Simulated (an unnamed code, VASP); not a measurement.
The cost of calculations on Al

The system is a crystal of composition Al. A run at the r²SCAN level (1 atom, 26×26×26 shifted k mesh) finished in 8.6 min in VASP, with 1 MPI rank on an Intel Xeon (Emerald Rapids).

Cell: 1 atom, space group Fm-3m, edges of 2.858 Å, angles of 120°, 120° and 90°, 16.50 Å³ per atom. Single points, run with VASP 6.6.1. Settings: no spin polarisation.

Method  Basis             k mesh            Gap (eV)  Pressure (GPa)  Wall time  Hardware
PBE     PAW (Al), 520 eV  26×26×26          none      −0.1            81 s       1 MPI rank, Intel Xeon 6975P-C (Granite Rapids)
r²SCAN  PAW (Al), 550 eV  26×26×26 shifted  none      −3.4            8.6 min    1 MPI rank, Intel Xeon (Emerald Rapids)

No ratio is drawn from the two times, since the runs differ in hardware and settings. The time of r²SCAN includes a first step with PBE, which took 97 s.

Starting cell: 1 atom, space group I4/mmm, edges of 5.019 Å, angles of 132°, 132° and 70.2°, 68.44 Å³ per atom. Relaxation of cell and atoms, computed with the unnamed code. Settings: plane waves to 500 eV with PAW; a 6×6×6 k mesh; no spin polarisation; r²SCAN. Result: relaxed volume 16.04 Å³/atom, no gap.

Each step of the r²SCAN (VASP) run was launched with:
    mpirun -np 1 vasp_std > vasp.out

Each time is the wall time of a single run on a host shared with other jobs, which makes it rough. The unnamed code was a development build of December 2026. Results belong to these settings; their convergence is not shown here.
